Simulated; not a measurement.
TaAl47N48: results and run times by method

The system is a supercell of composition TaAl47N48 with a charge of −1 per cell. A run at the HSE06 level (96 atoms, 1×1×1 shifted k mesh) finished in 29 s, on one NVIDIA GB200 GPU and 8 threads of an Arm Neoverse V2. Every run below took under a minute.

Cell: 96 atoms, edges of 9.341, 10.787 and 9.967 Å, angles of 90°, 10.46 Å³ per atom. Single point with forces, populations and analysis of states, run with an electronic-structure code. Settings: plane waves to 420 eV with PAW; a 1×1×1 shifted k mesh; spin-polarised; symmetry off. HSE06 took 29 s on one NVIDIA GB200 GPU and 8 threads of an Arm Neoverse V2. Result: gap 1.75 eV, largest force 0.377 eV/Å, net moment 3.00 μB.

Starting cell: 96 atoms, edges of 9.341, 10.787 and 9.967 Å, angles of 90°, 10.46 Å³ per atom. Its atoms' positions may differ from those above. Relaxation of the atoms, run with an electronic-structure code. Further output: populations. Settings: plane waves to 420 eV with PAW; a 1×1×1 shifted k mesh; spin-polarised; symmetry off. PBEsol took 9.9 s on one NVIDIA GB200 GPU and 8 threads of an Arm Neoverse V2. Result: gap 0.71 eV, net moment 3.00 μB.

The HSE06 run was launched with:
    dft run in.yaml --threads 8 --pin off --max-ram 118750MiB --runs-dir r --events-out ev --progress --plain --backend cuda --devices 0, --max-vram 170GiB

Times are wall-clock times, each measured once on a shared host, where other jobs can slow it. Other jobs may have used the GPU too. The times of the program are those of a development build of December 2026. With spin, its times can include a search for a lower state. Gaps lie between the cell's highest filled and lowest empty level on the k mesh. Results belong to these settings; their convergence is not shown here.
